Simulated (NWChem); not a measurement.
# Timings for C2H6FSb: PBE, CCSD(T) and more

C2H6FSb (SMILES C[CH2][SbH][F]) has 10 atoms, and is taken here as neutral and with spin multiplicity 1. A run at the CCSD(T)/STO-3G level (48 basis functions) finished in 54 s in NWChem, on 1 thread of an Intel Xeon Platinum 8259CL (Cascade Lake). Every run below took under a minute.

Neighbour distances include: Sb–F 1.93 Å, C–Sb 2.15 Å, C–C 1.52 Å, Sb–H 1.72 Å. Single points, run with NWChem 7.3.0.
- PBE (def2-SVP, 98 functions; core potential; also forces): 19 s on 1 thread of an AMD EPYC 9R45 (Zen 5); energy −419.56069 hartree
- HF (def2-SVP, 98 functions; core potential; also forces): 17 s on 1 thread of an AMD EPYC 9R45 (Zen 5); energy −417.78246 hartree, HOMO–LUMO gap 11.79 eV, dipole 3.17 D
- B3LYP (3-21G, 70 functions; also forces): 16 s on 1 thread of an AMD EPYC 9R45 (Zen 5); energy −6466.98024 hartree, HOMO–LUMO gap 5.76 eV, dipole 2.25 D
- PBE0 (def2-SVP, 98 functions; core potential; also forces): 18 s on 1 thread of an AMD EPYC 9R45 (Zen 5); energy −419.58977 hartree, HOMO–LUMO gap 6.13 eV, dipole 2.72 D
- CCSD(T) (STO-3G, 48 functions; 21 frozen orbitals): 54 s on 1 thread of an Intel Xeon Platinum 8259CL (Cascade Lake); energy −6427.90474 hartree, correlation energy −0.21021 hartree

At the same numerical settings on the same kind of machine, PBE0/def2-SVP took about as long as PBE/def2-SVP. No ratio to PBE/def2-SVP is drawn for B3LYP/3-21G or CCSD(T)/STO-3G, since the runs differ in hardware or settings.

The CCSD(T)/STO-3G run was launched with `nwchem work.nw > work.out`.

Each time is the wall time of a single run on a shared host, where other jobs can slow it. The results hold for the settings shown, and need not be converged.
